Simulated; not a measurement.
# The cost of calculations on Mo3H

The system is a crystal of composition Mo3H. A run at the r²SCAN level (4 atoms, 16×16×16 k mesh) finished in 73 s, on 1 thread of an Arm Neoverse V2. Every run below took under five minutes.

Starting cell: 4 atoms, space group I-4m2, edges of 5.357 Å, angles of 145°, 145° and 50.4°, 12.61 Å³ per atom. Relaxation of cell and atoms, computed with an electronic-structure code. Settings: plane waves to 420 eV with PAW; a 16×16×16 k mesh; no spin polarisation. PBE took 2.6 min on 1 thread of an Arm Neoverse V2. Result: relaxed volume 12.61 Å³/atom, no gap.

Another cell: 4 atoms, space group I-4m2, edges of 5.353 Å, angles of 144.9°, 144.9° and 50.5°, 12.61 Å³ per atom. Single point with forces and stress, computed with an electronic-structure code. Settings: plane waves to 500 eV with PAW; a 16×16×16 k mesh; no spin polarisation. r²SCAN took 73 s on 1 thread of an Arm Neoverse V2. Result: no gap, pressure −2.5 GPa, largest force 0.088 eV/Å.

The r²SCAN run was launched with `dft run input.yaml --threads 1 --pin off --max-ram 2560MiB --backend cpu --events-out ev --progress --plain --runs-dir out`.

Times are wall-clock times, each measured once on a shared host, where other jobs can slow it. The times of the program are those of a development build of December 2026. The results hold for the settings shown, and need not be converged.
